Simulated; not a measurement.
# How long does r²SCAN take for CH4GeSn?

CH4GeSn (SMILES [CH3][Ge]#[SnH]) has 7 atoms, and is taken here as neutral and with spin multiplicity 3, which need not be its ground state. A run at the r²SCAN-D4/def2-SVP level (92 basis functions) finished in 3.0 s, on 2 threads of an Intel Xeon at 2.7 GHz. Every run below took under ten seconds.

Neighbour distances: Sn–Ge 2.63 Å, Ge–C 2.02 Å, Sn–H 1.80 Å, C–H 1.09 Å. Single points, computed with an electronic-structure code. Settings: unrestricted. Hardware for each run: 2 threads of an Intel Xeon at 2.7 GHz.

| Method | Basis | Energy (hartree) | Wall time | Notes |
| --- | --- | --- | --- | --- |
| r²SCAN-D4 | def2-SVP (92 functions) | −2331.51778 | 3.0 s | no search from other starts; core potential |
| HF | STO-3G (54 functions) | −8054.69451 | 4.2 s |  |

No cost ratio is given, since the runs differ in settings. ⟨S²⟩ of the unrestricted determinant reaches 2.26, against 2.00 for a pure spin state.

The r²SCAN-D4/def2-SVP run was launched with `dft run input.yaml --threads 2 --pin off --max-ram 4350MiB --events-out events.jsonl --progress --plain --runs-dir runs`.

Each time is the wall time of a single run on a host shared with other jobs, which makes it rough. The program was a development build of December 2026, and later builds may differ in speed. Unless noted, its times include a search for a lower state from other starts. Results belong to these settings; their convergence is not shown here.
